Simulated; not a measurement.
# Timings for C4H10N2O: r²SCAN, CCSD(T) and more

C4H10N2O (SMILES NC1CCOC1N) has 17 atoms, and is taken here as neutral and with spin multiplicity 1. A run at the CCSD(T)/def2-SVP level (148 basis functions) took 79 s, on 2 threads of an Arm Neoverse V2. Every run below took under five minutes.

Neighbour distances include: C–O 1.41 to 1.43 Å, C–N 1.42 to 1.46 Å, C–C 1.53 to 1.57 Å, N–H 1.02 Å. Single points, computed with an electronic-structure code. Each one ran with 2 threads of an Arm Neoverse V2.

| Method | Basis | Energy (hartree) | Correlation energy (hartree) | Wall time | Notes |
| --- | --- | --- | --- | --- | --- |
| MP2 | def2-TZVPP (357 functions) | −342.51624 | −1.34176 | 19 s | 7 frozen orbitals |
| CCSD(T) | def2-SVP (148 functions) | −341.96292 | −1.17980 | 79 s | 7 frozen orbitals |

No cost ratio is given, since the runs differ in settings.

Another geometry was used too. Neighbour distances include: C–O 1.40 to 1.42 Å, C–N 1.45 Å, C–C 1.53 to 1.55 Å, N–H 1.01 to 1.02 Å. Single point, run with an electronic-structure code. Settings: def2-SVP (148 functions); no search from other starts. r²SCAN-D4 took 4.2 s on 2 threads of an Arm Neoverse V2. Result: energy −342.70678 hartree, HOMO–LUMO gap 6.76 eV.

The CCSD(T)/def2-SVP run was launched with `dft run input.yaml --threads 2 --pin off --max-ram 5220MiB --events-out events.jsonl --progress --plain --runs-dir runs`.

Times are wall-clock times, each measured once on a host shared with other jobs, which makes it rough. The times of the program are those of a development build of December 2026. Unless noted, its times include a search for a lower state from other starts. The results hold for the settings shown, and need not be converged.
